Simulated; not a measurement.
# How long does CCSDT(Q) take for CAlO?

CAlO has 3 atoms, and is taken here as neutral and with spin multiplicity 6, which need not be its ground state. A run at the CCSDT(Q)/cc-pVTZ level (94 basis functions) took 79 s, on one NVIDIA H100 GPU and 2 threads of an AMD EPYC 7R13 (Zen 3). Every run below took under five minutes.

Neighbour distances: Al–C 1.85 Å, C–O 1.16 Å. Single points, run with an electronic-structure code. Settings: unrestricted.

| Method | Basis | Energy (hartree) | Correlation energy (hartree) | Wall time | Hardware | Notes |
| --- | --- | --- | --- | --- | --- | --- |
| PBE | cc-pVDZ (46 functions) | −355.08002 | – | 5.5 s | 1 thread, Arm Neoverse V2 |  |
| B97M-V | cc-pVDZ (46 functions) | −355.26045 | – | 29 s | 1 thread, Arm Neoverse V2 |  |
| r²SCAN | cc-pVDZ (46 functions) | −355.27237 | – | 12 s | 1 thread, Arm Neoverse V2 |  |
| HF | cc-pVDZ (46 functions) | −354.34656 | – | 1.2 s | 1 thread, Arm Neoverse V2 |  |
| B3LYP | cc-pVDZ (46 functions) | −355.35818 | – | 4.5 s | 1 thread, Arm Neoverse V2 |  |
| PBE0 | cc-pVDZ (46 functions) | −355.11416 | – | 1.9 s | 1 thread, Arm Neoverse V2 |  |
| ωB97M-V | cc-pVDZ (46 functions) | −355.28625 | – | 16 s | 1 thread, Arm Neoverse V2 |  |
| B2PLYP | cc-pVDZ (46 functions) | −355.12040 | – | 4.5 s | 1 thread, Arm Neoverse V2 | 7 frozen orbitals |
| MP2 | cc-pVDZ (46 functions) | −354.58845 | −0.24189 | 1.3 s | 1 thread, Arm Neoverse V2 | no frozen orbitals |
| RPA@PBE | cc-pVDZ (46 functions) | −354.75609 | −0.43138 | 9.5 s | 1 thread, Arm Neoverse V2 | 7 frozen orbitals |
| CCSD(T) | cc-pVDZ (46 functions) | −354.61636 | −0.26980 | 6.5 s | 1 thread, Arm Neoverse V2 | 7 frozen orbitals |
| CCSD(T) | def2-QZVPP (184 functions) | −354.77717 | −0.36926 | 2.4 min | 4 threads, Arm Neoverse V1 | 7 frozen orbitals |
| CCSDT(Q) | cc-pVTZ (94 functions) | −354.74315 | −0.35051 | 79 s | 1 × NVIDIA H100 + 2 threads, AMD EPYC 7R13 (Zen 3) | 7 frozen orbitals |

No ratio to PBE/cc-pVDZ is drawn for the higher levels, because of different hardware or settings or searches for a lower state.

The CCSDT(Q)/cc-pVTZ run was launched with `dft run in.yaml --threads 2 --pin off --events-out ev --progress --plain --max-ram 15360MiB --backend cuda --devices 0, --max-vram 18GiB`.

Times are wall-clock times, each measured once on a host shared with other jobs, which makes it rough. Other jobs may have used the GPU too. The times of the program are those of a development build of December 2026. Unless noted, its times include a search for a lower state from other starts. The results hold for the settings shown, and need not be converged.
